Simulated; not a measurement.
# How long does HSE06 take for LiSbO3?

The system is a crystal of composition LiSbO3. A run at the HSE06 level (5 atoms, 4×4×4 k mesh) finished in 11 s, on 4 threads of an Arm Neoverse V1. Every run below took under a minute.

Cell: 5 atoms, space group Pm-3m, edges of 3.880 Å, angles of 90°, 11.68 Å³ per atom. Single points with forces and stress, computed with an electronic-structure code. Settings: no spin polarisation.
- PBE (plane waves to 420 eV with PAW; 6×6×6 mesh; also bands on a path): 1.3 s on 2 threads of an Arm Neoverse V1; no gap, pressure 6.8 GPa
- r²SCAN (plane waves to 500 eV with PAW; 6×6×6 mesh; also bands on a path): 3.1 s on 2 threads of an Arm Neoverse V1; gap 0.58 eV, pressure 0.0 GPa
- HSE06 (plane waves to 420 eV with PAW; 4×4×4 mesh; also fields on a grid): 11 s on 4 threads of an Arm Neoverse V1; gap 1.54 eV, pressure −1.3 GPa

No ratio to PBE is drawn for r²SCAN or HSE06, since the runs differ in hardware or settings.

The HSE06 run was launched with `dft run input.yaml --threads 4 --pin off --max-ram 4608MiB --backend cpu --events-out ev --progress --plain --runs-dir out`.

Times are wall-clock times, each measured once on a host shared with other jobs, which makes it rough. The times of the program are those of a development build of December 2026. Gaps are read on the k mesh, which can miss the band edges. The results hold for the settings shown, and need not be converged.
